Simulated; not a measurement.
# CaSi47O96: results and run times by method

The system is a supercell of composition CaSi47O96 with a charge of −2 per cell. A run at the HSE06 level (144 atoms, 1×1×1 k mesh) took 13 min, on 8 threads of an Intel Xeon at 2.5 GHz (Skylake/Cascade Lake), building on an earlier run.

Cell: 144 atoms, edges of 11.362, 14.372 and 14.189 Å, angles of 90°, 90° and 108.4°, 15.27 Å³ per atom. Single points with forces, computed with an electronic-structure code. Settings: a 1×1×1 k mesh; no spin polarisation. Each run used 8 threads of an Intel Xeon at 2.5 GHz (Skylake/Cascade Lake).

| Method | Basis | Gap (eV) | Largest force (eV/Å) | Wall time | Notes |
| --- | --- | --- | --- | --- | --- |
| PBE | PAW (an earlier set), 420 eV | 4.03 | 0.031 | 24 s | started from an earlier run |
| r²SCAN | PAW (an earlier set), 500 eV | 4.57 | 0.581 | 87 s |  |
| HSE06 | PAW (an earlier set), 420 eV | 5.67 | 0.736 | 13 min | started from an earlier run; also populations and analysis of states |

No ratio to PBE is drawn for r²SCAN or HSE06, since the runs differ in settings. From PBE to HSE06 the gap goes from 4.03 to 5.67 eV.

The HSE06 run was launched with `dft run input.yaml --threads 8 --pin off --max-ram 19783MiB --backend cpu --events-out ev --progress --plain --runs-dir out`.

Times are wall-clock times, each measured once on a shared host, where other jobs can slow it. The program was a development build of December 2026, and later builds may differ in speed. Gaps lie between the cell's highest filled and lowest empty level on the k mesh. Results belong to these settings; their convergence is not shown here.
